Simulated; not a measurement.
# Timings for C5H6NPS: r²SCAN, CCSD(T) and more

C5H6NPS (SMILES CSc1ccpcn1) has 14 atoms, and is taken here as neutral and with spin multiplicity 1. A run at the CCSD(T)/def2-SVP level (150 basis functions) took 38 s, on 4 threads of an Arm Neoverse V1. Every run below took under a minute.

Neighbour distances include: C–S 1.77 to 1.81 Å, C–P 1.76 to 1.77 Å, C–N 1.34 Å, C–C 1.39 to 1.42 Å. Single points, computed with an electronic-structure code. Each run used 4 threads of an Arm Neoverse V1.

| Method | Basis | Energy (hartree) | Correlation energy (hartree) | Wall time | Notes |
| --- | --- | --- | --- | --- | --- |
| MP2 | def2-TZVPP (354 functions) | −986.95270 | −1.32358 | 15 s | 16 frozen orbitals |
| CCSD(T) | def2-SVP (150 functions) | −986.27268 | −1.17624 | 38 s | 16 frozen orbitals |

No ratio is drawn from the two times, since the runs differ in settings.

Another geometry was used too. Neighbour distances include: C–S 1.76 to 1.81 Å, C–P 1.74 to 1.75 Å, C–N 1.31 to 1.32 Å, C–C 1.37 to 1.40 Å. Single point, run with an electronic-structure code. Settings: def2-SVP (150 functions); no search from other starts. r²SCAN-D4 took 2.3 s on 4 threads of an Arm Neoverse V1. Result: energy −987.81574 hartree.

The CCSD(T)/def2-SVP run was launched with `dft run input.yaml --threads 4 --pin off --max-ram 7830MiB --events-out events.jsonl --progress --plain --runs-dir runs`.

Each time is the wall time of a single run on a host shared with other jobs, which makes it rough. The times of the program are those of a development build of December 2026. Unless noted, its times include a search for a lower state from other starts. Results belong to these settings; their convergence is not shown here.
